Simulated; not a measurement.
# What r²SCAN and CCSD(T) cost for CH3AlGaP

CH3AlGaP has 7 atoms, and is taken here as neutral and with spin multiplicity 1. A run at the CCSD(T)/def2-SVP level (97 basis functions) finished in 33 s, on 1 thread of an AMD EPYC (Zen 3). Every run below took under a minute.

Neighbour distances include: Ga–Al 2.81 Å, Ga–C 2.25 Å, Al–P 2.33 Å, C–P 1.74 Å. Single points, computed with an electronic-structure code. Each run used 1 thread of an AMD EPYC (Zen 3).

| Method | Basis | Energy (hartree) | Correlation energy (hartree) | Wall time | Notes |
| --- | --- | --- | --- | --- | --- |
| MP2 | def2-TZVPP (205 functions) | −2546.10808 | −0.60486 | 30 s | 20 frozen orbitals |
| CCSD(T) | def2-SVP (97 functions) | −2545.57852 | −0.57164 | 33 s | 20 frozen orbitals |

No cost ratio is given, since the runs differ in settings.

Another geometry was used too. Neighbour distances include: Ga–Al 2.72 Å, Ga–C 2.33 Å, Al–P 2.29 Å, C–P 1.75 Å. Single point, computed with an electronic-structure code. Settings: def2-SVP (97 functions); no search from other starts. r²SCAN-D4 took 8.2 s on 1 thread of an AMD EPYC (Zen 3). Result: energy −2547.94882 hartree.

The CCSD(T)/def2-SVP run was launched with `dft run input.yaml --threads 1 --pin off --max-ram 2610MiB --events-out events.jsonl --progress --plain --runs-dir runs`.

Each time is the wall time of a single run on a shared host, where other jobs can slow it. The program was a development build of December 2026, and later builds may differ in speed. Unless noted, its times include a search for a lower state from other starts. The results hold for the settings shown, and need not be converged.
